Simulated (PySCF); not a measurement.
# Timings for C8H24S2Si4: mPW1PW91 and PBE0

C8H24S2Si4 (SMILES C[Si]1(C)S[Si](C)(C)[Si](C)(C)S[Si]1(C)C) has 38 atoms, and is taken here as neutral and with spin multiplicity 1. An NMR calculation at the PBE0/pcSseg-1 level (400 basis functions) needed 80 s in PySCF, on 2 threads of an AMD EPYC 9R45 (Zen 5).

Neighbour distances: Si–S 2.17 Å, Si–Si 2.34 Å, Si–C 1.88 Å, C–H 1.10 Å. NMR calculations, run with PySCF 2.14.0 (with in-house routines). Settings: pcSseg-1 (400 functions); density fitting. Each one ran with 2 threads of an AMD EPYC 9R45 (Zen 5).
- PBE0: 80 s; mean C shielding 181.9 ppm, mean H shielding 30.92 ppm, HOMO–LUMO gap 6.26 eV
- mPW1PW91: 74 s; mean C shielding 181.1 ppm, mean H shielding 30.97 ppm, HOMO–LUMO gap 6.28 eV

No cost ratio is given, since the runs differ in settings.

Each time is the wall time of a single run on a host shared with other jobs, which makes it rough. Results belong to these settings; their convergence is not shown here.
